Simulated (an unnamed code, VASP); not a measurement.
# C17NH24: results and run times by method

The system is a wire of composition C17NH24. A run at the HSE06 level (42 atoms, 1×1×1 k mesh) took 31 min in VASP, with 4 MPI ranks on an Intel Xeon Platinum 8488C (Sapphire Rapids).

Starting cell: 42 atoms, edges of 16.200, 16.200 and 7.539 Å, angles of 90°. Relaxation of the atoms, computed with the unnamed code. Further output: populations. Settings: plane waves to 420 eV with PAW; a 1×1×2 k mesh; spin-polarised; PBEsol. Result: gap 0.28 eV, net moment 1.00 μB.

Cell: 42 atoms, edges of 16.200, 16.200 and 7.539 Å, angles of 90°. Its atoms' positions may differ from those above. Single point with forces, stress and populations, computed with VASP 6.6.1. Settings: plane waves to 520 eV with PAW (C, H, N); a 1×1×1 k mesh; spin-polarised. HSE06 (PRECFOCK = Fast) took 31 min with 4 MPI ranks on an Intel Xeon Platinum 8488C (Sapphire Rapids). Result: largest force 0.708 eV/Å, net moment 1.00 μB.

The forces show that the atoms are well away from equilibrium. The time of HSE06 includes a first step with PBE, which took 3.2 min.

Each step of the HSE06 run was launched with `mpirun -np 4 vasp_gam > vasp.out`.

Each time is the wall time of a single run on a shared host, where other jobs can slow it. The unnamed code was a development build of December 2026. Gaps lie between the cell's highest filled and lowest empty level on the k mesh. The 1×1×1 mesh is coarse, and a denser one would cost more. Results belong to these settings; their convergence is not shown here.
